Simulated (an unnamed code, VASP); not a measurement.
# How long does r²SCAN take for Mg?

The system is a crystal of composition Mg. A relaxation of cell and atoms at the r²SCAN level (3 atoms, 12×12×12 k mesh) needed 1.8 h in VASP, with 1 MPI rank on an AMD EPYC (Zen 5).

Starting cell: 3 atoms, space group Cmmm, edges of 3.140, 8.069 and 8.069 Å, angles of 21.5°, 90° and 90°, 25.01 Å³ per atom. Relaxation of cell and atoms, run with VASP 6.6.1. Settings: plane waves to 660 eV with PAW (Mg); a 12×12×12 k mesh; no spin polarisation. r²SCAN took 1.8 h with 1 MPI rank on an AMD EPYC (Zen 5). Result: relaxed volume 24.90 Å³/atom, no gap.

The time of r²SCAN includes a first relaxation with PBE, which took 13 min.

Starting cell: 1 atom, space group Cmmm, edges of 3.031, 3.031 and 4.934 Å, angles of 90°, 90° and 111.4°, 42.19 Å³ per atom. Relaxation of cell and atoms, computed with the unnamed code. Settings: plane waves to 420 eV with PAW; a 6×6×4 k mesh; no spin polarisation; PBE. Result: relaxed volume 25.55 Å³/atom, no gap.

Each step of the r²SCAN run was launched with `mpirun -np 1 vasp_std > vasp.out`.

Times are wall-clock times, each measured once on a host shared with other jobs, which makes it rough. The results hold for the settings shown, and need not be converged.
